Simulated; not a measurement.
# ZnSi2HO: results and run times by method

ZnSi2HO has 5 atoms, and is taken here with a charge of −1 and with spin multiplicity 1. A run at the CCSD(T)/def2-SVPD level (113 basis functions) took 16 s, on 2 threads of an Arm Neoverse V1. Every run below took under a minute.

Neighbour distances: Zn–O 2.07 Å, Si–Si 2.13 Å, Si–O 1.58 Å, Si–H 1.63 Å. Single points, run with an electronic-structure code. Hardware for each run: 2 threads of an Arm Neoverse V1.

| Method | Basis | Energy (hartree) | Correlation energy (hartree) | HOMO–LUMO gap (eV) | Wall time | Notes |
| --- | --- | --- | --- | --- | --- | --- |
| PBE0 | def2-TZVPD (186 functions) | −2433.71842 | – | 3.56 | 7.2 s | also forces |
| MP2 | def2-TZVPPD (220 functions) | −2432.46360 | −1.30630 | – | 8.4 s | 16 frozen orbitals |
| CCSD(T) | def2-SVPD (113 functions) | −2431.42756 | −0.80402 | – | 16 s | 16 frozen orbitals |

No ratio to PBE0/def2-TZVPD is drawn for MP2/def2-TZVPPD or CCSD(T)/def2-SVPD, since the runs differ in settings.

The CCSD(T)/def2-SVPD run was launched with `dft run input.yaml --threads 2 --pin off --max-ram 4350MiB --events-out events.jsonl --progress --plain --runs-dir runs`.

Each time is the wall time of a single run on a host shared with other jobs, which makes it rough. The program was a development build of December 2026, and later builds may differ in speed. Unless noted, its times include a search for a lower state from other starts. The results hold for the settings shown, and need not be converged.
